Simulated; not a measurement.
# Zn27CSe27: results and run times by method

The system is a supercell of composition Zn27CSe27. A run at the HSE06 level (55 atoms, 1×1×1 shifted k mesh) took 40 s, on one NVIDIA H100 GPU and 2 threads of an AMD EPYC 7R13 (Zen 3). Every run below took under a minute.

Cell: 55 atoms, edges of 12.017 Å, angles of 60°, 22.31 Å³ per atom. Single points with forces, run with an electronic-structure code. Settings: no spin polarisation. Each one ran with one NVIDIA H100 GPU and 2 threads of an AMD EPYC 7R13 (Zen 3).
- PBE (plane waves to 420 eV with PAW (an earlier set); 2×2×2 shifted mesh): 4.5 s; gap 1.16 eV, largest force 0.298 eV/Å
- r²SCAN (plane waves to 500 eV with PAW (an earlier set); 1×1×1 shifted mesh): 3.7 s; gap 1.68 eV, largest force 0.225 eV/Å
- HSE06 (plane waves to 420 eV with PAW (an earlier set); 1×1×1 shifted mesh): 40 s; gap 2.33 eV, largest force 0.247 eV/Å

No ratio to PBE is drawn for r²SCAN or HSE06, since the runs differ in settings.

Each time is the wall time of a single run on a shared host, where other jobs can slow it. Other jobs may have used the GPU too. The program was a development build of December 2026, and later builds may differ in speed. Gaps lie between the cell's highest filled and lowest empty level on the k mesh. The results hold for the settings shown, and need not be converged.
